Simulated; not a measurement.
# How long does CCSD(T) take for C2H4BNO?

C2H4BNO has 9 atoms, and is taken here as neutral and with spin multiplicity 1. A run at the CCSD(T)/def2-TZVPP level (211 basis functions) finished in 89 s, on 2 threads of an Arm Neoverse V2. Every run below took under five minutes.

Neighbour distances include: C–O 1.26 Å, B–O 1.66 Å, C–N 1.26 to 1.31 Å, B–C 1.53 Å. Single points, run with an electronic-structure code. Hardware for each run: 2 threads of an Arm Neoverse V2.

| Method | Basis | Energy (hartree) | Correlation energy (hartree) | HOMO–LUMO gap (eV) | Dipole (D) | Wall time | Notes |
| --- | --- | --- | --- | --- | --- | --- | --- |
| BLYP-D4 | def2-TZVPP (211 functions) | −233.42643 | – | 3.88 | – | 1.9 s |  |
| revPBE-D4 | def2-TZVPP (211 functions) | −233.43383 | – | 3.89 | – | 1.9 s |  |
| B97M-V | def2-TZVPP (211 functions) | −233.45501 | – | 4.44 | – | 8.0 s |  |
| r²SCAN-D4 | def2-TZVPP (211 functions) | −233.34565 | – | 4.28 | 4.23 | 4.5 s | also forces |
| B3LYP5 | def2-TZVPP (211 functions) | −233.35074 | – | – | – | 2.3 s |  |
| HSE06-D4 | def2-TZVPP (211 functions) | −233.19077 | – | 5.41 | – | 2.9 s |  |
| PBE0-D4 | def2-TZVPP (211 functions) | −233.20319 | – | 6.19 | – | 2.6 s |  |
| B2PLYP | def2-TZVPP (211 functions) | −233.28858 | – | – | – | 5.0 s | 5 frozen orbitals |
| MP2 | def2-QZVPP (405 functions) | −232.99861 | −0.90371 | – | – | 18 s | 5 frozen orbitals |
| RPA@PBE | def2-TZVPP (211 functions) | −233.38119 | −1.35999 | – | – | 4.7 s | 5 frozen orbitals |
| CCSD(T) | def2-TZVPP (211 functions) | −232.99435 | −0.90986 | – | – | 89 s | 5 frozen orbitals |

On like hardware and at like settings, B2PLYP/def2-TZVPP took about 2.6 times as long as BLYP-D4/def2-TZVPP, RPA@PBE/def2-TZVPP about 2.5 times and CCSD(T)/def2-TZVPP about 47 times. No ratio to BLYP-D4/def2-TZVPP is drawn for r²SCAN-D4/def2-TZVPP or MP2/def2-QZVPP, since the runs differ in settings.

The CCSD(T)/def2-TZVPP run was launched with `dft run in.yaml --threads 2 --pin off --events-out ev --progress --plain --max-ram 4352MiB`.

Each time is the wall time of a single run on a shared host, where other jobs can slow it. The program was a development build of December 2026, and later builds may differ in speed. Unless noted, its times include a search for a lower state from other starts. The results hold for the settings shown, and need not be converged.
